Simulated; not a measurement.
# C4H9FO2 at 2 levels of theory: results, times and hardware

C4H9FO2 (SMILES CCOCOCF) has 16 atoms, and is taken here as neutral and with spin multiplicity 1. A run at the r²SCAN-D4/def2-SVP level (143 basis functions) needed 1.9 s, on 4 threads of an Arm Neoverse V1.

Neighbour distances: C–F 1.38 Å, C–O 1.37 to 1.43 Å, C–C 1.52 Å, C–H 1.09 to 1.10 Å. Single points, run with an electronic-structure code. Each one ran with 4 threads of an Arm Neoverse V1.
- r²SCAN-D4 (def2-SVP, 143 functions; no search from other starts): 1.9 s; energy −407.58856 hartree
- HF (STO-3G, 44 functions): 0.18 s; energy −400.58677 hartree

No ratio is drawn from the two times, since the runs differ in settings.

The r²SCAN-D4/def2-SVP run was launched with `dft run input.yaml --threads 4 --pin off --max-ram 7830MiB --events-out events.jsonl --progress --plain --runs-dir runs`.

Times are wall-clock times, each measured once on a shared host, where other jobs can slow it. The times of the program are those of a development build of December 2026. Unless noted, its times include a search for a lower state from other starts. Results belong to these settings; their convergence is not shown here.
